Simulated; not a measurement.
The cost of calculations on ZrZn3N3

The system is a crystal of composition ZrZn3N3. A run at the r²SCAN level (14 atoms, 6×6×6 k mesh) finished in 4.1 min, on 1 thread of an Arm Neoverse N1.

Starting cell: 14 atoms, space group R3c, edges of 5.794 Å, angles of 103.5°, 12.52 Å³ per atom. Relaxation of cell and atoms, run with an electronic-structure code. Settings: plane waves to 420 eV with PAW; a 2×2×2 k mesh; no spin polarisation. PBE took 95 s on 1 thread of an Arm Neoverse N1. Result: relaxed volume 15.20 Å³/atom, no gap.

Another cell: 14 atoms, space group R3c, edges of 6.099 Å, angles of 100.8°, 15.22 Å³ per atom. Single point with forces and stress, computed with an electronic-structure code. Settings: plane waves to 500 eV with PAW; a 6×6×6 k mesh; no spin polarisation. r²SCAN took 4.1 min on 1 thread of an Arm Neoverse N1. Result: no gap, pressure −3.0 GPa, largest force 0.156 eV/Å.

The r²SCAN run was launched with:
    dft run input.yaml --threads 1 --pin off --max-ram 2560MiB --backend cpu --events-out ev --progress --plain --runs-dir out

Times are wall-clock times, each measured once on a shared host, where other jobs can slow it. The program was a development build of December 2026, and later builds may differ in speed. The 2×2×2 mesh is coarse, and a denser one would cost more. The results hold for the settings shown, and need not be converged.
